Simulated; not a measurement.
# How long does CCSD(T) take for C4H5ClN2Si?

C4H5ClN2Si (SMILES [SiH3]c1nccc(Cl)n1) has 13 atoms, and is taken here as neutral and with spin multiplicity 1. A run at the CCSD(T)/def2-SVP level (145 basis functions) took 72 s, on 2 threads of an Arm Neoverse V1.

Neighbour distances include: C–Cl 1.73 Å, Si–C 1.90 Å, C–N 1.31 to 1.34 Å, C–C 1.39 to 1.40 Å. Single points, run with an electronic-structure code. Each one ran with 2 threads of an Arm Neoverse V1.

| Method | Basis | Energy (hartree) | Correlation energy (hartree) | Wall time | Notes |
| --- | --- | --- | --- | --- | --- |
| MP2 | def2-TZVPP (340 functions) | −1013.13832 | −1.31990 | 29 s | 16 frozen orbitals |
| CCSD(T) | def2-SVP (145 functions) | −1012.41655 | −1.15633 | 72 s | 16 frozen orbitals |

No cost ratio is given, since the runs differ in settings.

Another geometry was used too. Neighbour distances include: C–Cl 1.72 Å, Si–C 1.90 Å, C–N 1.31 to 1.33 Å, C–C 1.39 Å. Single point, computed with an electronic-structure code. Settings: def2-SVP (145 functions); no search from other starts. r²SCAN-D4 took 5.4 s on 2 threads of an Arm Neoverse V1. Result: energy −1013.97914 hartree, HOMO–LUMO gap 4.06 eV.

The CCSD(T)/def2-SVP run was launched with `dft run input.yaml --threads 2 --pin off --max-ram 5220MiB --events-out events.jsonl --progress --plain --runs-dir runs`.

Each time is the wall time of a single run on a host shared with other jobs, which makes it rough. The times of the program are those of a development build of December 2026. Unless noted, its times include a search for a lower state from other starts. The results hold for the settings shown, and need not be converged.
